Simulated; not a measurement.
BSiH2 at 14 levels of theory: results, times and hardware

BSiH2 has 4 atoms, and is taken here with a charge of +1 and with spin multiplicity 5, which need not be its ground state. A run at the CCSDTQ/cc-pVDZ level (42 basis functions) finished in 31 s, on one NVIDIA H100 GPU and 2 threads of an AMD EPYC 7R13 (Zen 3).

Neighbour distances: B–Si 1.99 Å, B–H 1.19 Å. Single points, run with an electronic-structure code.

Method    Basis                       Energy (hartree)  Correlation energy (hartree)  Wall time  Hardware                                            Notes
PBE       6-31G (26 functions)        −314.69591        –                             1.3 s      1 thread, Intel Xeon Platinum 8375C (Ice Lake)      unrestricted
r²SCAN    6-31G (26 functions)        −314.84656        –                             2.7 s      1 thread, Intel Xeon Platinum 8375C (Ice Lake)      unrestricted; also forces
HF        6-31G (26 functions)        −314.19850        –                             0.42 s     1 thread, Intel Xeon Platinum 8375C (Ice Lake)      unrestricted
B3LYP     6-31G (26 functions)        −314.90392        –                             0.85 s     1 thread, Intel Xeon Platinum 8375C (Ice Lake)      unrestricted
r²SCANh   6-31G (26 functions)        −314.84290        –                             2.6 s      1 thread, Intel Xeon Platinum 8375C (Ice Lake)      unrestricted
ωB97X-V   6-31G (26 functions)        −314.80829        –                             3.2 s      1 thread, Intel Xeon Platinum 8375C (Ice Lake)      unrestricted
B2PLYP    6-31G (26 functions)        −314.69991        –                             1.2 s      1 thread, Intel Xeon Platinum 8375C (Ice Lake)      6 frozen orbitals; unrestricted
MP2       6-31G (26 functions)        −314.25020        −0.05170                      0.45 s     1 thread, Intel Xeon Platinum 8375C (Ice Lake)      6 frozen orbitals; unrestricted
RPA@PBE   6-31G (26 functions)        −314.33396        −0.17709                      1.9 s      1 thread, Intel Xeon Platinum 8375C (Ice Lake)      6 frozen orbitals; unrestricted
BCCD      6-31G (26 functions)        −314.27132        −0.07282                      1.5 s      1 thread, Intel Xeon Platinum 8375C (Ice Lake)      6 frozen orbitals; unrestricted
CCSD(T)   6-31G (26 functions)        −314.27293        −0.07443                      1.6 s      1 thread, Intel Xeon Platinum 8375C (Ice Lake)      6 frozen orbitals; unrestricted; also forces
CCSD(T)   def2-TZVPP (101 functions)  −314.40366        −0.14722                      8.5 s      1 × NVIDIA H100 + 2 threads, AMD EPYC 7R13 (Zen 3)  6 frozen orbitals; unrestricted
CCSDT(Q)  6-31G (26 functions)        −314.27388        −0.07537                      4.1 s      1 thread, Intel Xeon Platinum 8375C (Ice Lake)      6 frozen orbitals; unrestricted
CCSDTQ    cc-pVDZ (42 functions)      −314.36860        −0.12595                      31 s       1 × NVIDIA H100 + 2 threads, AMD EPYC 7R13 (Zen 3)  6 frozen orbitals; unrestricted
full CI   6-31G (26 functions)        −314.27388        –                             37 s       1 thread, Intel Xeon Platinum 8375C (Ice Lake)      6 frozen orbitals; restricted open-shell

No ratio to PBE/6-31G is drawn for the higher levels, because of different hardware or settings or searches for a lower state. CCSDT(Q)/6-31G lies 0.95 millihartree below CCSD(T)/6-31G.

The CCSDTQ/cc-pVDZ run was launched with:
    dft run in.yaml --threads 2 --pin off --events-out ev --progress --plain --max-ram 16896MiB --backend cuda --devices 0, --max-vram 18GiB

Each time is the wall time of a single run on a shared host, where other jobs can slow it. Other jobs may have used the GPU too. The program was a development build of December 2026, and later builds may differ in speed. Unless noted, its times include a search for a lower state from other starts. The results hold for the settings shown, and need not be converged.
